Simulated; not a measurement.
# Timings for CH7InMgSi: HF and r²SCAN

CH7InMgSi has 11 atoms, and is taken here as neutral and with spin multiplicity 1. A run at the r²SCAN-D4/def2-SVP level (111 basis functions) finished in 2.8 s, on 2 threads of an Arm Neoverse V1. Every run below took under ten seconds.

Neighbour distances include: In–Si 2.98 Å, Mg–Si 2.75 Å, Si–C 1.79 Å, Mg–C 2.35 Å. No bond of normal length joins its 5 pieces, which come within 0.87 Å. Single points, run with an electronic-structure code. Hardware for each run: 2 threads of an Arm Neoverse V1.

| Method | Basis | Energy (hartree) | Wall time | Notes |
| --- | --- | --- | --- | --- |
| r²SCAN-D4 | def2-SVP (111 functions) | −721.66255 | 2.8 s | no search from other starts; core potential |
| HF | STO-3G (57 functions) | −6206.68817 | 0.54 s |  |

No cost ratio is given, since the runs differ in settings.

The r²SCAN-D4/def2-SVP run was launched with `dft run input.yaml --threads 2 --pin off --max-ram 4350MiB --events-out events.jsonl --progress --plain --runs-dir runs`.

Each time is the wall time of a single run on a host shared with other jobs, which makes it rough. The times of the program are those of a development build of December 2026. Unless noted, its times include a search for a lower state from other starts. The results hold for the settings shown, and need not be converged.
